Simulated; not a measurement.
# CHBrGaN: results and run times by method

CHBrGaN has 5 atoms, and is taken here as neutral and with spin multiplicity 1. A run at the CCSD(T)/def2-TZVPP level (172 basis functions) finished in 2.2 min, on 2 threads of an Intel Xeon at 2.5 GHz. Every run below took under five minutes.

Neighbour distances: Ga–Br 2.43 Å, C–N 1.15 Å, C–H 1.07 Å. No bond of normal length joins GaBr and CHN, which come within 2.91 Å. Single points, computed with an electronic-structure code. Hardware for each run: 2 threads of an Intel Xeon at 2.5 GHz.

| Method | Basis | Energy (hartree) | Correlation energy (hartree) | HOMO–LUMO gap (eV) | Dipole (D) | Wall time | Notes |
| --- | --- | --- | --- | --- | --- | --- | --- |
| LDA | def2-TZVPP (172 functions) | −4585.15096 | – | 3.75 | – | 2.5 s |  |
| revPBE-D4 | def2-TZVPP (172 functions) | −4592.17197 | – | 3.79 | – | 3.5 s |  |
| B97M-V | def2-TZVPP (172 functions) | −4591.69905 | – | 3.99 | – | 15 s |  |
| r²SCAN-D4 | def2-TZVPP (172 functions) | −4592.45915 | – | 4.15 | 1.68 | 9.0 s | also forces |
| HSE06-D4 | def2-TZVPP (172 functions) | −4591.88011 | – | 4.68 | – | 8.5 s |  |
| LC-ωPBE | def2-TZVPP (172 functions) | −4591.84881 | – | 9.80 | – | 9.5 s |  |
| PBE0-D4 | def2-TZVPP (172 functions) | −4591.88095 | – | 5.44 | – | 7.5 s |  |
| B2PLYP | def2-TZVPP (172 functions) | −4591.72878 | – | – | – | 14 s | 20 frozen orbitals |
| MP2 | def2-QZVPP (322 functions) | −4590.15449 | −1.40662 | – | – | 49 s | 20 frozen orbitals |
| RPA@PBE | def2-TZVPP (172 functions) | −4589.83505 | −1.23810 | – | – | 10 s | 20 frozen orbitals |
| CCSD(T) | def2-TZVPP (172 functions) | −4589.51523 | −0.86000 | – | – | 2.2 min | 20 frozen orbitals |

With matching settings and hardware, B2PLYP/def2-TZVPP took about 5.7 times as long as LDA/def2-TZVPP, RPA@PBE/def2-TZVPP about 4.1 times and CCSD(T)/def2-TZVPP about 52 times. No ratio to LDA/def2-TZVPP is drawn for r²SCAN-D4/def2-TZVPP or MP2/def2-QZVPP, since the runs differ in settings.

The CCSD(T)/def2-TZVPP run was launched with `dft run in.yaml --threads 2 --pin off --events-out ev --progress --plain --max-ram 4352MiB`.

Times are wall-clock times, each measured once on a shared host, where other jobs can slow it. The program was a development build of December 2026, and later builds may differ in speed. Unless noted, its times include a search for a lower state from other starts. Results belong to these settings; their convergence is not shown here.
